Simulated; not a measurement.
# Timings for CH3OSi2: PBE, CCSD(T) and more

CH3OSi2 (SMILES [C+]#[Si]O[SiH3]) has 7 atoms, and is taken here with a charge of +1 and with spin multiplicity 1. A run at the CCSD(T)/def2-TZVPP level (188 basis functions) finished in 4.1 min, on 2 threads of an Arm Neoverse V2. Every run below took under five minutes.

Neighbour distances: Si–O 1.54 to 1.75 Å, Si–C 1.85 Å, Si–H 1.47 Å. Single points, run with an electronic-structure code. Settings: def2-TZVPP (188 functions). Hardware for each run: 2 threads of an Arm Neoverse V2.

| Method | Energy (hartree) | Correlation energy (hartree) | HOMO–LUMO gap (eV) | Wall time | Notes |
| --- | --- | --- | --- | --- | --- |
| PBE-D4 | −693.26546 | – | – | 29 s |  |
| r²SCAN-D4 | −693.57096 | – | – | 53 s |  |
| B3LYP-D4 | −693.74529 | – | – | 19 s |  |
| PBE0-D4 | −693.31109 | – | 1.84 | 20 s |  |
| ωB97M-V | −693.61793 | – | – | 81 s |  |
| CCSD(T) | −692.59555 | −0.63682 | – | 4.1 min | 12 frozen orbitals |

At the same numerical settings on the same kind of machine, r²SCAN-D4 took about 1.8 times as long as PBE-D4, ωB97M-V about 2.8 times and CCSD(T) about 8.4 times.

The CCSD(T) run was launched with `dft run in.yaml --threads 2 --pin off --events-out ev --progress --plain --max-ram 4352MiB`.

Times are wall-clock times, each measured once on a host shared with other jobs, which makes it rough. The program was a development build of December 2026, and later builds may differ in speed. Unless noted, its times include a search for a lower state from other starts. The results hold for the settings shown, and need not be converged.
